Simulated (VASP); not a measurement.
# What PBE and HSE06 cost for Be2N

The system is a periodic cell of composition Be2N. A run at the HSE06 level (3 atoms, 5×5×5 k mesh) needed 3.3 min in VASP, with 1 MPI rank on an Intel Xeon Platinum 8375C (Ice Lake). Every run below took under ten minutes.

Cell: 3 atoms, edges of 3.097, 3.097 and 3.098 Å, angles of 90°, 90° and 120°, 8.58 Å³ per atom. Single points with forces and stress, computed with VASP 6.6.1. Settings: plane waves to 520 eV with PAW (Be, N); a 7×7×6 k mesh; no spin polarisation. Each one ran with 1 MPI rank on an Intel Xeon Platinum 8259CL (Cascade Lake).
- PBE: 39 s; no gap, pressure 3.3 GPa, largest force 1.480 eV/Å
- r²SCAN: 2.4 min; no gap, pressure 2.2 GPa, largest force 1.553 eV/Å

No cost ratio is given, since the runs differ in settings. The forces show that the atoms are well away from equilibrium. The time of r²SCAN includes a first step with PBE, which took 31 s.

Another cell: 3 atoms, space group P6/mmm, edges of 3.097, 3.097 and 3.098 Å, angles of 90°, 90° and 120°, 8.58 Å³ per atom. Single point with forces and stress, computed with VASP 6.6.1. Settings: plane waves to 520 eV with PAW (Be, N); a 5×5×5 k mesh; no spin polarisation. HSE06 took 3.3 min with 1 MPI rank on an Intel Xeon Platinum 8375C (Ice Lake). Result: no gap, pressure 0.3 GPa.

The time of HSE06 includes a first step with PBE, which took 2.7 s.

The starting cell is the same as just above. Relaxation of cell and atoms, computed with VASP 6.6.1. Settings: plane waves to 600 eV with PAW (Be, N); a 10×10×9 k mesh; no spin polarisation. MS2 took 7.6 min with 1 MPI rank on an Intel Xeon Platinum 8488C (Sapphire Rapids). Result: relaxed volume 8.31 Å³/atom, no gap.

Each step of the HSE06 run was launched with `mpirun -np 1 vasp_std > vasp.out`.

Each time is the wall time of a single run on a host shared with other jobs, which makes it rough. The 5×5×5 mesh is coarse, and a denser one would cost more. The results hold for the settings shown, and need not be converged.
